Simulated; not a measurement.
# What PBE and r²SCAN cost for Ta5N

The system is a crystal of composition Ta5N. A run at the r²SCAN level (6 atoms, 10×10×10 k mesh) took 43 s, on 1 thread of an Intel Xeon Platinum 8488C (Sapphire Rapids).

Cell: 6 atoms, space group I4/m, edges of 5.309 Å, angles of 98.5°, 98.5° and 134.8°, 16.35 Å³ per atom. Single points with forces and stress, computed with an electronic-structure code. Settings: a 10×10×10 k mesh; no spin polarisation. Each one ran with 1 thread of an Intel Xeon Platinum 8488C (Sapphire Rapids).
- PBE (plane waves to 420 eV with PAW; also bands on a path, DOS, Bader charges and populations): 2.7 min; no gap, pressure 0.0 GPa, largest force 0.001 eV/Å
- r²SCAN (plane waves to 500 eV with PAW): 43 s; no gap, pressure −3.1 GPa, largest force 0.094 eV/Å

No ratio is drawn from the two times, since the runs differ in settings.

The r²SCAN run was launched with `dft run input.yaml --threads 1 --pin off --max-ram 2560MiB --backend cpu --events-out ev --progress --plain --runs-dir out`.

Each time is the wall time of a single run on a host shared with other jobs, which makes it rough. The program was a development build of December 2026, and later builds may differ in speed. Results belong to these settings; their convergence is not shown here.
